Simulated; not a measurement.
# How long does PBE0 take for C2H10N3Y?

C2H10N3Y has 16 atoms, and is taken here as neutral and with spin multiplicity 3, which need not be its ground state. A run at the PBE0/def2-SVPD level (214 basis functions) took 32 s, on 2 threads of an Arm Neoverse V2. Every run below took under a minute.

Neighbour distances include: Y–N 2.15 to 2.16 Å, Y–C 3.18 to 3.19 Å, C–N 1.44 Å, N–H 1.02 Å. Single point, run with an electronic-structure code. Settings: def2-SVPD (214 functions); unrestricted; core potential. PBE0 took 32 s on 2 threads of an Arm Neoverse V2. Result: energy −284.31134 hartree.

Another geometry was used too. Neighbour distances include: Y–N 2.15 to 2.16 Å, Y–C 2.96 to 3.12 Å, C–N 1.46 Å, N–H 1.02 Å. Single point, run with an electronic-structure code. Settings: def2-SVP (151 functions); unrestricted; no search from other starts; core potential. r²SCAN-D4 took 11 s on 2 threads of an Arm Neoverse V2. Result: energy −284.45871 hartree.

The PBE0/def2-SVPD run was launched with `dft run input.yaml --threads 2 --pin off --max-ram 6090MiB --events-out events.jsonl --progress --plain --runs-dir runs`.

Times are wall-clock times, each measured once on a shared host, where other jobs can slow it. The program was a development build of December 2026, and later builds may differ in speed. Unless noted, its times include a search for a lower state from other starts. Results belong to these settings; their convergence is not shown here.
